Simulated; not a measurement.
# Timings for Cs2ScTlBr6: PBE and r²SCAN

The system is a crystal of composition Cs2ScTlBr6. A run at the r²SCAN level (10 atoms, 4×4×4 k mesh) finished in 16 s, on 2 threads of an Arm Neoverse V2. Every run below took under a minute.

Cell: 10 atoms, space group Fm-3m, edges of 8.208 Å, angles of 60°, 39.10 Å³ per atom. Single points with forces, stress and bands on a path, computed with an electronic-structure code. Settings: a 4×4×4 k mesh; no spin polarisation. Hardware for each run: 2 threads of an Arm Neoverse V2.
- PBE (plane waves to 420 eV with PAW): 7.3 s; gap 2.95 eV, pressure 0.6 GPa, largest force 0.018 eV/Å
- r²SCAN (plane waves to 500 eV with PAW): 16 s; gap 3.31 eV, pressure 0.0 GPa, largest force 0.000 eV/Å

No cost ratio is given, since the runs differ in settings.

The r²SCAN run was launched with `dft run input.yaml --threads 2 --pin off --max-ram 3686MiB --backend cpu --events-out ev --progress --plain --runs-dir out`.

Each time is the wall time of a single run on a host shared with other jobs, which makes it rough. The program was a development build of December 2026, and later builds may differ in speed. Gaps are read on the k mesh, which can miss the band edges. The results hold for the settings shown, and need not be converged.
